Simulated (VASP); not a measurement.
# How long does r²SCAN take for Mg3CdS4?

The system is a crystal of composition Mg3CdS4. A run at the r²SCAN level (8 atoms, 8×8×8 k mesh) needed 26 min in VASP, with 1 MPI rank on an AMD EPYC (Zen 5).

Cell: 8 atoms, space group I4/mmm, edges of 6.507 Å, angles of 131.9°, 131.9° and 70.4°, 18.71 Å³ per atom. Single points with forces and stress, run with VASP 6.6.1. Settings: an 8×8×8 k mesh; no spin polarisation.

| Method | Basis | Gap (eV) | Pressure (GPa) | Largest force (eV/Å) | Wall time | Hardware | Notes |
| --- | --- | --- | --- | --- | --- | --- | --- |
| LDA | PAW (Cd, Mg, S), 600 eV | 0.71 | −5.2 | 0.077 | 29 min | 1 MPI rank, Intel Xeon | symmetry off |
| PBE | PAW (Cd, Mg, S), 600 eV | 0.94 | −0.1 | 0.028 | 6.6 min | 1 MPI rank, AMD EPYC (Zen 5) |  |
| r²SCAN | PAW (Cd, Mg, S), 660 eV | 1.45 | −1.5 | 0.014 | 26 min | 1 MPI rank, AMD EPYC (Zen 5) |  |

No ratio to PBE is drawn for r²SCAN, since the runs differ in settings. The time of r²SCAN includes a first step with PBE, which took 6.3 min.

Each step of the r²SCAN run was launched with `mpirun -np 1 vasp_std > vasp.out`.

Times are wall-clock times, each measured once on a shared host, where other jobs can slow it. Gaps are read on the k mesh, which can miss the band edges. Results belong to these settings; their convergence is not shown here.
